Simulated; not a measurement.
# C3H8GeNP: results and run times by method

C3H8GeNP (SMILES C#[C][GeH]([PH2])[NH]C) has 14 atoms, and is taken here as neutral and with spin multiplicity 1. A run at the r²SCAN-D4/def2-SVP level (146 basis functions) took 2.4 s, on 4 threads of an Arm Neoverse V1. Every run below took under ten seconds.

Neighbour distances include: Ge–P 2.31 Å, Ge–N 1.82 Å, Ge–C 1.92 Å, C–N 1.45 Å. Single points, run with an electronic-structure code. Hardware for each run: 4 threads of an Arm Neoverse V1.
- r²SCAN-D4 (def2-SVP, 146 functions; no search from other starts): 2.4 s; energy −2591.54166 hartree
- HF (STO-3G, 55 functions): 0.28 s; energy −2559.24372 hartree

No ratio is drawn from the two times, since the runs differ in settings.

The r²SCAN-D4/def2-SVP run was launched with `dft run input.yaml --threads 4 --pin off --max-ram 7830MiB --events-out events.jsonl --progress --plain --runs-dir runs`.

Times are wall-clock times, each measured once on a host shared with other jobs, which makes it rough. The times of the program are those of a development build of December 2026. Unless noted, its times include a search for a lower state from other starts. The results hold for the settings shown, and need not be converged.
